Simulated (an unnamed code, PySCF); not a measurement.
# The cost of calculations on C4H3BrNP

C4H3BrNP (SMILES Brc1cpccn1) has 10 atoms, and is taken here as neutral and with spin multiplicity 1. A run at the CCSD(T)/def2-SVP level (135 basis functions) needed 17 s in the unnamed code, on 4 threads of an Arm Neoverse V2.

Neighbour distances include: C–Br 1.92 Å, C–P 1.74 Å, C–N 1.31 to 1.34 Å, C–C 1.40 Å. Single points, computed with the unnamed code. Each run used 4 threads of an Arm Neoverse V2.

| Method | Basis | Energy (hartree) | Correlation energy (hartree) | Wall time | Notes |
| --- | --- | --- | --- | --- | --- |
| MP2 | def2-TZVPP (287 functions) | −3122.12031 | −1.24339 | 6.3 s | 19 frozen orbitals |
| CCSD(T) | def2-SVP (135 functions) | −3121.30368 | −1.09440 | 17 s | 19 frozen orbitals |

No cost ratio is given, since the runs differ in settings.

Another geometry was used too. Neighbour distances include: C–Br 2.02 Å, C–P 1.66 to 1.67 Å, C–N 1.38 to 1.39 Å, C–C 1.32 to 1.41 Å. TDDFT calculation with polarisability, computed with PySCF 2.14.0 (with in-house routines). Settings: def2-SVPD (189 functions); density fitting; CAM-B3LYP (5 singlets and 2 triplets). Result: lowest singlet excitation 4.09 eV, HOMO–LUMO gap 7.25 eV.

Another geometry was used too. Neighbour distances include: C–Br 1.92 Å, C–P 1.74 Å, C–N 1.31 to 1.32 Å, C–C 1.38 Å. Single point, computed with the unnamed code. Settings: def2-SVP (135 functions); no search from other starts. r²SCAN-D4 took 1.6 s on 4 threads of an Arm Neoverse V2. Result: energy −3123.75044 hartree.

The CCSD(T)/def2-SVP run was launched with `dft run input.yaml --threads 4 --pin off --max-ram 7830MiB --events-out events.jsonl --progress --plain --runs-dir runs`.

Times are wall-clock times, each measured once on a shared host, where other jobs can slow it. The unnamed code was a development build of December 2026, and later builds may differ in speed. Unless noted, its times include a search for a lower state from other starts. Results belong to these settings; their convergence is not shown here.
